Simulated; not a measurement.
# Ga15BN16: results and run times by method

The system is a supercell of composition Ga15BN16 with a charge of −1 per cell. A run at the HSE06 level (32 atoms, 1×1×1 shifted k mesh) took 81 s, on 8 threads of an AMD EPYC 7R43 (Zen 3), building on an earlier run. Every run below took under five minutes.

Cell: 32 atoms, edges of 6.437, 6.437 and 10.487 Å, angles of 90°, 90° and 120°, 11.76 Å³ per atom. Single points with forces, computed with an electronic-structure code. Settings: a 1×1×1 shifted k mesh; spin-polarised; total moment held. Each one ran with 8 threads of an AMD EPYC 7R43 (Zen 3).
- LDA (plane waves to 420 eV with PAW (an earlier set)): 4.6 s; gap 0.33 eV, largest force 0.205 eV/Å, net moment 1.00 μB
- PBE (plane waves to 550 eV with PAW (an earlier set)): 7.2 s; gap 0.56 eV, largest force 0.015 eV/Å, net moment 1.00 μB
- r²SCAN (plane waves to 500 eV with PAW (an earlier set)): 10 s; gap 0.90 eV, largest force 0.290 eV/Å, net moment 1.00 μB
- HSE06 (plane waves to 420 eV with PAW (an earlier set); started from an earlier run; also populations, field gradients and analysis of states): 81 s; gap 1.48 eV, largest force 0.240 eV/Å, net moment 1.00 μB

No ratio to PBE is drawn for r²SCAN or HSE06, since the runs differ in settings. From LDA to HSE06 the gap goes from 0.33 to 1.48 eV. At one k point in this cell, the results of HSE06 may be off.

The HSE06 run was launched with `dft run input.yaml --threads 8 --pin off --max-ram 19783MiB --backend cpu --events-out ev --progress --plain --runs-dir out`.

Times are wall-clock times, each measured once on a shared host, where other jobs can slow it. The times of the program are those of a development build of December 2026. With spin, its times can include a search for a lower state. Gaps lie between the cell's highest filled and lowest empty level on the k mesh. The 1×1×1 mesh is coarse, and a denser one would cost more. The results hold for the settings shown, and need not be converged.
